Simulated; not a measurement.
# CH5Ge2N: results and run times by method

CH5Ge2N (SMILES [CH3][GeH2][N+]#[Ge-]) has 9 atoms, and is taken here as neutral and with spin multiplicity 1. A run at the CCSD(T)/def2-SVP level (117 basis functions) needed 34 s, on 2 threads of an Intel Xeon at 2.5 GHz (Skylake/Cascade Lake). Every run below took under a minute.

Neighbour distances: Ge–N 1.66 to 1.82 Å, Ge–C 1.95 Å, Ge–H 1.54 Å, C–H 1.10 Å. Single points, run with an electronic-structure code. Each run used 2 threads of an Intel Xeon at 2.5 GHz (Skylake/Cascade Lake).

| Method | Basis | Energy (hartree) | Correlation energy (hartree) | HOMO–LUMO gap (eV) | Dipole (D) | Wall time | Notes |
| --- | --- | --- | --- | --- | --- | --- | --- |
| PBE0 | def2-TZVPD (227 functions) | −4249.27424 | – | 5.91 | 1.04 | 21 s | also forces |
| MP2 | def2-TZVPP (228 functions) | −4246.87974 | −0.87871 | – | – | 20 s | 20 frozen orbitals |
| CCSD(T) | def2-SVP (117 functions) | −4246.16712 | −0.80607 | – | – | 34 s | 20 frozen orbitals |

No ratio to PBE0/def2-TZVPD is drawn for MP2/def2-TZVPP or CCSD(T)/def2-SVP, since the runs differ in settings.

Another geometry was used too. Neighbour distances: Ge–N 1.64 to 1.80 Å, Ge–C 1.97 Å, Ge–H 1.51 Å, C–H 1.09 Å. Single point, run with an electronic-structure code. Settings: def2-SVP (117 functions); no search from other starts. r²SCAN-D4 took 3.6 s on 2 threads of an Intel Xeon at 2.5 GHz (Skylake/Cascade Lake). Result: energy −4249.21502 hartree, HOMO–LUMO gap 4.60 eV.

The CCSD(T)/def2-SVP run was launched with `dft run input.yaml --threads 2 --pin off --max-ram 4350MiB --events-out events.jsonl --progress --plain --runs-dir runs`.

Each time is the wall time of a single run on a host shared with other jobs, which makes it rough. The program was a development build of December 2026, and later builds may differ in speed. Unless noted, its times include a search for a lower state from other starts. The results hold for the settings shown, and need not be converged.
